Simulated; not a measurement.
# The cost of calculations on C2H10GeSi

C2H10GeSi (SMILES [SiH3]C[CH2][GeH3]) has 14 atoms, and is taken here as neutral and with spin multiplicity 1. A run at the CCSD(T)/def2-TZVPP level (292 basis functions) needed 7.0 s, on one NVIDIA H100 GPU and 2 threads of an AMD EPYC 7R13 (Zen 3). Every run below took under ten seconds.

Neighbour distances include: Ge–C 1.96 Å, Si–C 1.88 Å, C–C 1.53 Å, Ge–H 1.54 Å. Single points, computed with an electronic-structure code. Each one ran with one NVIDIA H100 GPU and 2 threads of an AMD EPYC 7R13 (Zen 3).

| Method | Basis | Energy (hartree) | Correlation energy (hartree) | HOMO–LUMO gap (eV) | Dipole (D) | Wall time | Notes |
| --- | --- | --- | --- | --- | --- | --- | --- |
| PBE-D4 | def2-TZVPP (292 functions) | −2448.16114 | – | 6.34 | 0.07 | 3.2 s | also forces |
| r²SCAN-D4 | def2-TZVPP (292 functions) | −2448.66100 | – | 7.03 | 0.06 | 4.0 s | also forces |
| PBE0-D4 | def2-TZVPP (292 functions) | −2448.26780 | – | 8.29 | – | 3.0 s |  |
| ωB97M-V | def2-TZVPP (292 functions) | −2448.54207 | – | 11.96 | 0.09 | 7.0 s | also forces |
| ωB97X-V | def2-TZVPP (292 functions) | −2448.49427 | – | 12.45 | – | 5.0 s |  |
| B2PLYP | def2-TZVPP (292 functions) | −2448.17323 | – | – | – | 3.9 s | 16 frozen orbitals |
| MP2 | def2-QZVPP (573 functions) | −2446.98936 | −1.04825 | – | – | 4.9 s | 16 frozen orbitals |
| CCSD(T) | def2-TZVPP (292 functions) | −2446.72564 | −0.83956 | – | – | 7.0 s | 16 frozen orbitals |

No ratio to PBE-D4/def2-TZVPP is drawn for the higher levels, because of different settings or a GPU on a shared host.

The CCSD(T)/def2-TZVPP run was launched with `dft run in.yaml --threads 2 --pin off --events-out ev --progress --plain --max-ram 22528MiB --backend cuda --devices 0, --max-vram 18GiB`.

Each time is the wall time of a single run on a host shared with other jobs, which makes it rough. Other jobs may have used the GPU too. The program was a development build of December 2026, and later builds may differ in speed. Unless noted, its times include a search for a lower state from other starts. The results hold for the settings shown, and need not be converged.
